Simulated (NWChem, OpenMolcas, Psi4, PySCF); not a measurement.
How long does CCSD(T) take for C2H7AlO?

C2H7AlO (SMILES C[CH2][AlH][OH]) has 11 atoms, and is taken here as neutral and with spin multiplicity 1.

Neighbour distances include: Al–O 1.70 Å, Al–C 1.96 Å, C–C 1.53 Å, Al–H 1.58 Å. Single points, run with Psi4 1.11. Settings: 6-31G* (74 functions).

Method   Energy (hartree)  Correlation energy (hartree)  HOMO–LUMO gap (eV)  Dipole (D)  Wall time  Hardware                                       Notes
PBE      −397.75180        –                             4.99                2.01        16 s       1 thread, AMD EPYC 9R45 (Zen 5)                also forces
r²SCAN   −397.97474        –                             5.67                2.00        34 s       1 thread, AMD EPYC 9R45 (Zen 5)                also forces
HF       −396.61547        –                             12.84               2.01        6.3 s      1 thread, AMD EPYC 7R43 (Zen 3)                also forces
HSE06    −397.82686        –                             6.31                2.01        2.1 min    1 thread, Intel Xeon Platinum 8175M (Skylake)  also forces
PBE0     −397.79856        –                             7.08                2.01        22 s       1 thread, AMD EPYC 7R43 (Zen 3)
ωB97M-V  −398.00251        –                             10.84               1.99        2.5 min    1 thread, AMD EPYC 9R45 (Zen 5)
B2PLYP   −397.79514        –                             –                   –           10 s       1 thread, AMD EPYC 9R45 (Zen 5)                8 frozen orbitals; density fitting for correlation
MP2      −397.10936        −0.49389                      –                   –           5.7 s      1 thread, AMD EPYC 7R43 (Zen 3)                8 frozen orbitals
MP3      −397.13957        −0.52410                      –                   –           3.6 s      1 thread, AMD EPYC 9R45 (Zen 5)                8 frozen orbitals
CCSD     −397.15102        −0.53554                      –                   –           17 s       1 thread, AMD EPYC 7R43 (Zen 3)                8 frozen orbitals
CCSD(T)  −397.16308        −0.54761                      –                   –           22 s       1 thread, AMD EPYC 7R43 (Zen 3)                8 frozen orbitals

At the same numerical settings on the same kind of machine, r²SCAN took about 2.1 times as long as PBE. No ratio to PBE is drawn for the other higher levels, since the runs differ in hardware or settings. MP2 gives 90 % of the correlation energy of CCSD(T).

The geometry is the same as above. Single points, run with OpenMolcas 26.06. Settings: 6-31G* (74 functions). Hardware for each run: 1 thread of an Intel Xeon Platinum 8259CL (Cascade Lake).

Method   Energy (hartree)  Correlation energy (hartree)  HOMO–LUMO gap (eV)  Dipole (D)  Notes
PBE      −397.75180        –                             4.99                2.01        also forces
r²SCAN   −397.97477        –                             5.67                2.00        also forces
HF       −396.61547        –                             12.84               2.01        also forces
PBE0     −397.79856        –                             7.08                2.01        also forces
B2PLYP   −397.79518        –                             –                   –           8 frozen orbitals
MP2      −397.10936        −0.49389                      –                   –           8 frozen orbitals
CCSD(T)  −397.16308        −0.54761                      –                   –           8 frozen orbitals

MP2 gives 90 % of the correlation energy of CCSD(T).

The geometry is the same as above. Single points, computed with NWChem 7.3.0. Settings: 6-31G* (74 functions). Each one ran with 1 thread of an AMD EPYC 7R43 (Zen 3).

Method   Energy (hartree)  Correlation energy (hartree)  HOMO–LUMO gap (eV)  Dipole (D)  Notes
PBE      −397.75180        –                             4.99                2.01        also forces
HF       −396.61547        –                             –                   –           also forces
B3LYP    −398.12209        –                             6.63                1.99        also forces
MP2      −397.10936        −0.49389                      –                   –           8 frozen orbitals; also forces
CCSD(T)  −397.16308        −0.54761                      –                   –           8 frozen orbitals

MP2 gives 90 % of the correlation energy of CCSD(T).

The geometry is the same as above. Single points, run with PySCF 2.14.0. Each run used 1 thread of an Intel Xeon at 2.5 GHz (Skylake/Cascade Lake).

Method   Basis                      Energy (hartree)  Correlation energy (hartree)  HOMO–LUMO gap (eV)  Dipole (D)  Notes
PBE      6-31G* (74 functions)      −397.75180        –                             4.99                2.01        also forces
TPSS     def2-TZVP (172 functions)  −398.24306        –                             5.35                1.84        also forces
B3LYP    def2-TZVP (172 functions)  −398.23262        –                             6.65                1.89        also forces
CCSD(T)  pcseg-1 (95 functions)     −397.17589        −0.59861                      –                   –           8 frozen orbitals

The CCSD(T)/pcseg-1 run was launched with:
    OMP_NUM_THREADS=1 python calc.py

Each time is the wall time of a single run on a host shared with other jobs, which makes it rough. The results hold for the settings shown, and need not be converged.
